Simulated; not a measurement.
# How long does CCSD(T) take for SiN2Cl?

SiN2Cl (SMILES Cl[Si]1=N[N-]1) has 4 atoms, and is taken here with a charge of −1 and with spin multiplicity 1. A run at the CCSD(T)/def2-SVPD level (91 basis functions) took 6.3 s, on 1 thread of an Arm Neoverse V1. Every run below took under ten seconds.

Neighbour distances: Si–Cl 2.32 Å, Si–N 1.91 Å, N–N 1.22 Å. Single points, computed with an electronic-structure code. Each run used 1 thread of an Arm Neoverse V1.

| Method | Basis | Energy (hartree) | Correlation energy (hartree) | HOMO–LUMO gap (eV) | Wall time | Notes |
| --- | --- | --- | --- | --- | --- | --- |
| PBE0 | def2-TZVPD (163 functions) | −858.91539 | – | 4.12 | 5.7 s | also forces |
| MP2 | def2-TZVPPD (173 functions) | −858.11723 | −0.70955 | – | 4.8 s | 12 frozen orbitals |
| CCSD(T) | def2-SVPD (91 functions) | −857.66305 | −0.63476 | – | 6.3 s | 12 frozen orbitals |

No ratio to PBE0/def2-TZVPD is drawn for MP2/def2-TZVPPD or CCSD(T)/def2-SVPD, since the runs differ in settings.

Another geometry was used too. Neighbour distances: Si–Cl 2.50 Å, Si–N 1.82 Å, N–N 1.23 Å. Single point, computed with an electronic-structure code. Settings: def2-SVPD (91 functions); no search from other starts. r²SCAN-D4 took 2.4 s on 1 thread of an Arm Neoverse V1. Result: energy −858.81957 hartree.

The CCSD(T)/def2-SVPD run was launched with `dft run input.yaml --threads 1 --pin off --max-ram 2610MiB --events-out events.jsonl --progress --plain --runs-dir runs`.

Times are wall-clock times, each measured once on a shared host, where other jobs can slow it. The program was a development build of December 2026, and later builds may differ in speed. Unless noted, its times include a search for a lower state from other starts. Results belong to these settings; their convergence is not shown here.
